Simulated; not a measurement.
MoNH3 at 10 levels of theory: results, times and hardware

MoNH3 has 5 atoms, and is taken here as neutral and with spin multiplicity 5, which need not be its ground state. A run at the CCSDT(Q)/def2-SVP level (60 basis functions) took 22 s, on one NVIDIA H100 GPU and 2 threads of an AMD EPYC 7R13 (Zen 3).

Neighbour distances: Mo–N 2.15 Å, N–H 1.02 Å. Single points, run with an electronic-structure code. Settings: def2-SVP (60 functions); core potential.

Method    Energy (hartree)  Correlation energy (hartree)  Dipole (D)  Wall time  Hardware                                            Notes
PBE       −124.54199        –                             –           9.0 s      1 thread, AMD EPYC 7R13 (Zen 3)                     unrestricted
r²SCAN    −124.59794        –                             4.35        14 s       1 thread, AMD EPYC 7R13 (Zen 3)                     unrestricted; also forces
HF        −123.66068        –                             –           2.1 s      1 thread, AMD EPYC 7R13 (Zen 3)                     unrestricted
B3LYP     −124.62385        –                             –           10 s       1 thread, AMD EPYC 7R13 (Zen 3)                     unrestricted
BHLYP     −124.46357        –                             –           3.0 s      1 thread, AMD EPYC 7R13 (Zen 3)                     unrestricted
ωB97M-V   −124.47998        –                             4.36        14 s       1 thread, AMD EPYC 7R13 (Zen 3)                     unrestricted; also forces
B2PLYP    −124.34843        –                             –           3.7 s      1 thread, AMD EPYC 7R13 (Zen 3)                     5 frozen orbitals; unrestricted
RPA@PBE   −124.10149        −0.47873                      –           12 s       1 thread, AMD EPYC 7R13 (Zen 3)                     5 frozen orbitals; unrestricted
CCSD(T)   −123.96048        −0.32131                      –           30 s       1 thread, AMD EPYC 7R13 (Zen 3)                     5 frozen orbitals; restricted open-shell; also forces
CCSDT(Q)  −123.96436        −0.30368                      –           22 s       1 × NVIDIA H100 + 2 threads, AMD EPYC 7R13 (Zen 3)  5 frozen orbitals; unrestricted

No ratio to PBE is drawn for the higher levels, because of different hardware or settings or searches for a lower state. ⟨S²⟩ of the unrestricted determinant reaches 6.60, against 6.00 for a pure spin state. The T1 diagnostic reaches 0.067, so coupled cluster is less dependable here than usual.

The CCSDT(Q) run was launched with:
    dft run in.yaml --threads 2 --pin off --events-out ev --progress --plain --max-ram 24576MiB --backend cuda --devices 0, --max-vram 18GiB

Times are wall-clock times, each measured once on a shared host, where other jobs can slow it. Other jobs may have used the GPU too. The program was a development build of December 2026, and later builds may differ in speed. Unless noted, its times include a search for a lower state from other starts. The results hold for the settings shown, and need not be converged.
